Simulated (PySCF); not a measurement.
# How long does B3LYP take for C2H3O2?

C2H3O2 (SMILES [CH2-]OC=O) has 7 atoms, and is taken here with a charge of −1 and with spin multiplicity 1. A run at the B3LYP-D3(BJ)/ma-def2-TZVP level (158 basis functions) needed 3.1 s in PySCF, on 1 thread of an Arm Neoverse V1. Every run below took under a minute.

Neighbour distances: C–O 1.23 to 1.46 Å, C–H 1.11 to 1.12 Å. Single points, run with PySCF 2.14.0 (with in-house routines). Settings: ma-def2-TZVP (158 functions); density fitting. Hardware for each run: 1 thread of an Arm Neoverse V1.
- BLYP-D3(BJ): 8.4 s; energy −228.47967 hartree, HOMO–LUMO gap 1.49 eV
- BP86-D3(BJ): 7.9 s; energy −228.53276 hartree, HOMO–LUMO gap 1.83 eV
- M06-L: 14 s; energy −228.47689 hartree, HOMO–LUMO gap 1.71 eV
- B3LYP-D3(BJ): 3.1 s; energy −228.52704 hartree, HOMO–LUMO gap 2.53 eV
- PBE0-D3(BJ): 3.1 s; energy −228.25945 hartree, HOMO–LUMO gap 2.85 eV
- ωB97X-D3(BJ): 3.9 s; energy −228.56791 hartree, HOMO–LUMO gap 5.93 eV

On like hardware and at like settings, PBE0-D3(BJ) took about 0.36 times as long as BLYP-D3(BJ). A ratio under one can come from fewer iterations or a quieter host. No ratio to BLYP-D3(BJ) is drawn for M06-L, since the runs differ in settings. The highest filled level lies above zero in at least one run, where the extra charge is then held only by the finite basis.

Times are wall-clock times, each measured once on a host shared with other jobs, which makes it rough. Results belong to these settings; their convergence is not shown here.
